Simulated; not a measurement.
# CO2Te at 2 levels of theory: results, times and hardware

CO2Te has 4 atoms, and is taken here as neutral and with spin multiplicity 3, which need not be its ground state. A run at the r²SCAN-D4/def2-SVP level (68 basis functions) needed 20 s, on 1 thread of an Intel Xeon at 2.5 GHz (Skylake/Cascade Lake). Every run below took under a minute.

Neighbour distances: C–O 1.14 Å. No bond of normal length joins CO2 and Te, which come within 3.19 Å. Single points, computed with an electronic-structure code. Settings: unrestricted. Each run used 1 thread of an Intel Xeon at 2.5 GHz (Skylake/Cascade Lake).

| Method | Basis | Energy (hartree) | Wall time | Notes |
| --- | --- | --- | --- | --- |
| r²SCAN-D4 | def2-SVP (68 functions) | −456.42811 | 20 s | no search from other starts; core potential |
| HF | STO-3G (42 functions) | −6732.17681 | 8.7 s |  |

No ratio is drawn from the two times, since the runs differ in settings.

The r²SCAN-D4/def2-SVP run was launched with `dft run input.yaml --threads 1 --pin off --max-ram 2610MiB --events-out events.jsonl --progress --plain --runs-dir runs`.

Times are wall-clock times, each measured once on a shared host, where other jobs can slow it. The times of the program are those of a development build of December 2026. Unless noted, its times include a search for a lower state from other starts. Results belong to these settings; their convergence is not shown here.
